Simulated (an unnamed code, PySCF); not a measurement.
# C4H5F3S: results and run times by method

C4H5F3S (SMILES CC1SC1C(F)(F)F) has 13 atoms, and is taken here as neutral and with spin multiplicity 1. A run at the CCSD(T)/def2-SVP level (141 basis functions) finished in 34 s in the unnamed code, on 4 threads of an Arm Neoverse V1.

Neighbour distances: C–S 1.80 to 1.81 Å, C–F 1.34 to 1.35 Å, C–C 1.49 to 1.51 Å, C–H 1.09 Å. NMR calculations, computed with PySCF 2.14.0 (with in-house routines). Settings: density fitting. Hardware for each run: 1 thread of an Arm Neoverse V2.
- PW91 (pcseg-1, 141 functions; continuum solvent, dichloromethane; also field gradients and a triplet excitation): mean C shielding 128.6 ppm, mean H shielding 29.46 ppm, HOMO–LUMO gap 4.61 eV
- HSE06 (6-31G*, 126 functions): mean C shielding 140.7 ppm, mean H shielding 30.33 ppm, HOMO–LUMO gap 6.09 eV
- PBE0 (pcSseg-1, 168 functions; also field gradients): mean C shielding 128.1 ppm, mean H shielding 29.61 ppm, HOMO–LUMO gap 6.85 eV

No ratio to PW91/pcseg-1 is drawn for HSE06/6-31G* or PBE0/pcSseg-1, since the runs differ in settings.

Another geometry was used too. Neighbour distances: C–S 1.81 to 1.83 Å, C–F 1.34 to 1.35 Å, C–C 1.48 to 1.51 Å, C–H 1.10 Å. Single points, computed with the unnamed code. Hardware for each run: 4 threads of an Arm Neoverse V1.
- MP2 (def2-TZVPP, 329 functions; 12 frozen orbitals): 8.7 s; energy −852.00410 hartree, correlation energy −1.57837 hartree
- CCSD(T) (def2-SVP, 141 functions; 12 frozen orbitals): 34 s; energy −851.05169 hartree, correlation energy −1.30914 hartree

No cost ratio is given, since the runs differ in settings.

Neighbour distances: C–S 1.80 to 1.81 Å, C–F 1.34 to 1.35 Å, C–C 1.49 to 1.51 Å, C–H 1.09 Å. Single point, run with the unnamed code. Settings: def2-SVP (141 functions); no search from other starts. r²SCAN-D4 took 1.9 s on 4 threads of an Arm Neoverse V1. Result: energy −852.44579 hartree.

The CCSD(T)/def2-SVP run was launched with `dft run input.yaml --threads 4 --pin off --max-ram 7830MiB --events-out events.jsonl --progress --plain --runs-dir runs`.

Each time is the wall time of a single run on a shared host, where other jobs can slow it. The unnamed code was a development build of December 2026, and later builds may differ in speed. Unless noted, its times include a search for a lower state from other starts. Results belong to these settings; their convergence is not shown here.
